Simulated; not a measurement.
The cost of calculations on C2HF2

C2HF2 has 5 atoms, and is taken here with a charge of −1 and with spin multiplicity 1. A run at the CCSD(T)/def2-TZVPP level (138 basis functions) finished in 35 s, on 1 thread of an Arm Neoverse V1. Every run below took under a minute.

Neighbour distances: C–F 1.38 to 1.41 Å, C–C 1.32 Å, C–H 1.11 Å. Single points, computed with an electronic-structure code. Settings: def2-TZVPP (138 functions). Each run used 1 thread of an Arm Neoverse V1.

Method   Energy (hartree)  Correlation energy (hartree)  Wall time  Notes
PBE      −276.27443        –                             1.7 s
SVWN5    −274.59960        –                             1.1 s
r²SCAN   −276.42856        –                             4.2 s
HF       −275.21666        –                             1.1 s
B3LYP    −276.55981        –                             2.4 s
PBE0-D4  −276.27171        –                             2.4 s
ωB97M-V  −276.48109        –                             8.1 s
B2PLYP   −276.38196        –                             4.2 s      4 frozen orbitals
MP2      −276.04176        −0.82510                      2.1 s      4 frozen orbitals
CCSD(T)  −276.08379        −0.86712                      35 s       4 frozen orbitals

On like hardware and at like settings, r²SCAN took about 2.4 times as long as PBE, ωB97M-V about 4.7 times and B2PLYP about 2.4 times. No ratio to PBE is drawn for MP2 or CCSD(T), because of different settings or searches for a lower state. MP2 gives 95 % of the correlation energy of CCSD(T).

The CCSD(T) run was launched with:
    dft run run.yaml --threads 1 --pin off --max-ram 3480MiB --events-out events.jsonl --progress --plain --runs-dir runs

Each time is the wall time of a single run on a shared host, where other jobs can slow it. The program was a development build of December 2026, and later builds may differ in speed. Unless noted, its times include a search for a lower state from other starts. Results belong to these settings; their convergence is not shown here.
